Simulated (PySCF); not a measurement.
# What B97-D and PBE0 cost for C4H3BrSe

C4H3BrSe (SMILES Brc1ccc[se]1) has 9 atoms, and is taken here as neutral and with spin multiplicity 1. An NMR calculation at the PBE0 level (251 basis functions) finished in 44 s in PySCF, on 1 thread of an Arm Neoverse V1. Every run below took under five minutes.

Neighbour distances: C–Br 1.89 Å, C–Se 1.86 to 1.87 Å, C–C 1.36 to 1.42 Å, C–H 1.07 to 1.08 Å. NMR calculations with field gradients, run with PySCF 2.14.0 (with in-house routines). Settings: density fitting.
- B97-D (def2-SVPD, 186 functions; also a triplet excitation): 82 s on 1 thread of an Intel Xeon at 2.5 GHz; mean C shielding 62.5 ppm, mean H shielding 24.86 ppm, HOMO–LUMO gap 3.92 eV
- PBE0 (Sadlej pVTZ, 251 functions; also fields on a grid): 44 s on 1 thread of an Arm Neoverse V1; mean C shielding 57.5 ppm, mean H shielding 24.16 ppm, HOMO–LUMO gap 5.71 eV

No cost ratio is given, since the runs differ in hardware and settings.

Times are wall-clock times, each measured once on a shared host, where other jobs can slow it. The results hold for the settings shown, and need not be converged.
